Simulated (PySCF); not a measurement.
# Timings for C3H5F3Si: LDA, PBE0 and more

C3H5F3Si (SMILES FC(F)C1(F)C[SiH2]1) has 12 atoms, and is taken here as neutral and with spin multiplicity 1. An NMR calculation at the PBE0/pcSseg-1 level (151 basis functions) took 9.4 s in PySCF, on 1 thread of an Intel Xeon 6975P-C (Granite Rapids).

Neighbour distances include: Si–C 1.87 to 1.88 Å, C–F 1.35 to 1.37 Å, C–C 1.50 to 1.52 Å, Si–H 1.48 Å. NMR calculations, run with PySCF 2.14.0 (with in-house routines). Settings: pcSseg-1 (151 functions); density fitting. Each run used 1 thread of an Intel Xeon 6975P-C (Granite Rapids).

| Method | Mean C shielding (ppm) | Mean H shielding (ppm) | HOMO–LUMO gap (eV) | Wall time |
| --- | --- | --- | --- | --- |
| LDA | 105.4 | 27.69 | 5.18 | 11 s |
| KT3 | 114.2 | 28.38 | 5.28 | 15 s |
| PBE0 | 115.9 | 28.27 | 7.26 | 9.4 s |
| WP04 | 101.1 | 28.72 | 6.62 | 10 s |
| mPW1PW91 | 115.1 | 28.33 | 7.30 | 9.8 s |

On like hardware and at like settings, PBE0 took about 0.84 times as long as LDA. A ratio under one can come from fewer iterations or a quieter host.

Times are wall-clock times, each measured once on a host shared with other jobs, which makes it rough. The results hold for the settings shown, and need not be converged.
